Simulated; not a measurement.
# C3H4ClFNa at 2 levels of theory: results, times and hardware

C3H4ClFNa has 10 atoms, and is taken here with a charge of +1 and with spin multiplicity 1. A run at the r²SCAN-D4/def2-SVP level (109 basis functions) took 2.9 s, on 2 threads of an Arm Neoverse V1. Every run below took under ten seconds.

Neighbour distances include: C–Cl 1.70 Å, Na–F 1.95 Å, C–F 1.42 Å, C–C 1.32 to 1.48 Å. Single points, run with an electronic-structure code. Each one ran with 2 threads of an Arm Neoverse V1.

| Method | Basis | Energy (hartree) | Wall time | Notes |
| --- | --- | --- | --- | --- |
| r²SCAN-D4 | def2-SVP (109 functions) | −838.31730 | 2.9 s | no search from other starts |
| HF | STO-3G (42 functions) | −826.94182 | 0.20 s |  |

No ratio is drawn from the two times, since the runs differ in settings.

The r²SCAN-D4/def2-SVP run was launched with `dft run input.yaml --threads 2 --pin off --max-ram 4350MiB --events-out events.jsonl --progress --plain --runs-dir runs`.

Each time is the wall time of a single run on a host shared with other jobs, which makes it rough. The program was a development build of December 2026, and later builds may differ in speed. Unless noted, its times include a search for a lower state from other starts. The results hold for the settings shown, and need not be converged.
